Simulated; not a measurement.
# Timings for Na6Li2: PBE, CCSD(T) and more

Na6Li2 has 8 atoms, and is taken here with a charge of −1 and with spin multiplicity 2. A run at the CCSD(T)/def2-SVPD level (132 basis functions) finished in 4.9 min, on 4 threads of an Arm Neoverse V2, building on an earlier run. Every run below took under ten minutes.

Neighbour distances: Na–Na 3.50 to 4.02 Å, Na–Li 3.18 to 3.53 Å, Li–Li 3.14 Å. Single points, computed with an electronic-structure code. Settings: unrestricted; no search from other starts. Each run used 4 threads of an Arm Neoverse V2.

| Method | Basis | Energy (hartree) | Correlation energy (hartree) | Wall time | Notes |
| --- | --- | --- | --- | --- | --- |
| LDA | def2-TZVPD (244 functions) | −983.53123 | – | 6.0 s | started from an earlier run |
| PBE | def2-TZVPD (244 functions) | −988.13649 | – | 28 s | started from an earlier run; also forces |
| r²SCAN | def2-TZVPD (244 functions) | −988.66048 | – | 79 s | started from an earlier run |
| HF | STO-3G (64 functions) | −973.21895 | – | 0.65 s |  |
| PBE0 | def2-TZVPD (244 functions) | −988.22227 | – | 46 s | started from an earlier run |
| r²SCAN0 | def2-TZVPD (244 functions) | −988.61668 | – | 2.3 min | started from an earlier run |
| B2PLYP | def2-TZVPD (244 functions) | −988.41321 | – | 47 s | 6 frozen orbitals; started from an earlier run |
| MP2 | def2-TZVPD (244 functions) | −987.19552 | −1.14086 | 19 s | 6 frozen orbitals; started from an earlier run |
| RPA@HF | 6-31++G** (168 functions) | −986.15159 | −0.16231 | 14 s | no frozen orbitals |
| CCSD(T) | def2-SVPD (132 functions) | −985.85201 | −0.16289 | 4.9 min | 6 frozen orbitals; started from an earlier run |

No ratio to PBE/def2-TZVPD is drawn for the higher levels, since the runs differ in settings. The highest filled level lies above zero in at least one run, where the extra charge is then held only by the finite basis. ⟨S²⟩ of the unrestricted determinant reaches 2.37, against 0.75 for a pure spin state. The T1 diagnostic reaches 0.062, so coupled cluster is less dependable here than usual.

The CCSD(T)/def2-SVPD run was launched with `dft run in.yaml --threads 4 --pin off --events-out ev --progress --plain --max-ram 4787MiB`.

Times are wall-clock times, each measured once on a shared host, where other jobs can slow it. The times of the program are those of a development build of December 2026. The results hold for the settings shown, and need not be converged.
